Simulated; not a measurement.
# How long does r²SCAN take for MgCd7Te8?

The system is a periodic cell of composition MgCd7Te8. A run at the r²SCAN level (64 atoms, 1×1×1 shifted k mesh) finished in 84 s, on one NVIDIA H100 GPU and 11 threads of an AMD EPYC 7R13 (Zen 3). Every run below took under five minutes.

Cell: 64 atoms, edges of 12.965 Å, angles of 90°, 34.05 Å³ per atom. Single point with forces, populations and analysis of states, run with an electronic-structure code. Settings: plane waves to 500 eV with PAW; a 1×1×1 shifted k mesh; no spin polarisation; symmetry off. r²SCAN took 84 s on one NVIDIA H100 GPU and 11 threads of an AMD EPYC 7R13 (Zen 3). Result: gap 2.36 eV, largest force 0.138 eV/Å.

Starting cell: 64 atoms, edges of 12.966 Å, angles of 90°, 34.06 Å³ per atom. Relaxation of the atoms and part of the cell, run with an electronic-structure code. Further output: populations. Settings: plane waves to 420 eV with PAW; a 1×1×1 shifted k mesh; no spin polarisation; symmetry off. PBEsol took 1.7 min on one NVIDIA H100 GPU and 11 threads of an AMD EPYC 7R13 (Zen 3). Result: relaxed volume 34.05 Å³/atom, gap 1.83 eV.

The r²SCAN run was launched with `dft run in.yaml --threads 11 --pin off --max-ram 161500MiB --runs-dir r --events-out ev --progress --plain --backend cuda --devices 0, --max-vram 75GiB`.

Each time is the wall time of a single run on a host shared with other jobs, which makes it rough. Other jobs may have used the GPU too. The times of the program are those of a development build of December 2026. Gaps are read on the k mesh, which can miss the band edges. Results belong to these settings; their convergence is not shown here.
